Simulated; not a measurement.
AgSi12N16: results and run times by method

The system is a supercell of composition AgSi12N16 with a charge of +1 per cell. A run at the HSE06 level (29 atoms, 1×1×1 shifted k mesh) finished in 6.6 s, on 8 threads of an Intel Xeon 6975P-C (Granite Rapids), building on an earlier run.

Cell: 29 atoms, edges of 7.663, 7.663 and 5.852 Å, angles of 90°, 90° and 120°, 10.26 Å³ per atom. Single points with forces, computed with an electronic-structure code. Settings: a 1×1×1 shifted k mesh; no spin polarisation. Each one ran with 8 threads of an Intel Xeon 6975P-C (Granite Rapids).

Method  Basis                         Gap (eV)  Largest force (eV/Å)  Wall time  Notes
LDA     PAW (an earlier set), 420 eV  4.13      0.218                 1.4 s
PBE     PAW (an earlier set), 550 eV  4.31      0.029                 1.3 s
r²SCAN  PAW (an earlier set), 500 eV  4.84      0.122                 1.9 s
HSE06   PAW (an earlier set), 420 eV  5.85      0.142                 6.6 s      started from an earlier run; also populations and analysis of states

No ratio to PBE is drawn for r²SCAN or HSE06, since the runs differ in settings. The gap is 1.72 eV wider with HSE06 than with LDA.

The HSE06 run was launched with:
    dft run input.yaml --threads 8 --pin off --max-ram 18841MiB --backend cpu --events-out ev --progress --plain --runs-dir out

Times are wall-clock times, each measured once on a shared host, where other jobs can slow it. The times of the program are those of a development build of December 2026. Gaps lie between the cell's highest filled and lowest empty level on the k mesh. The 1×1×1 mesh is coarse, and a denser one would cost more. Results belong to these settings; their convergence is not shown here.
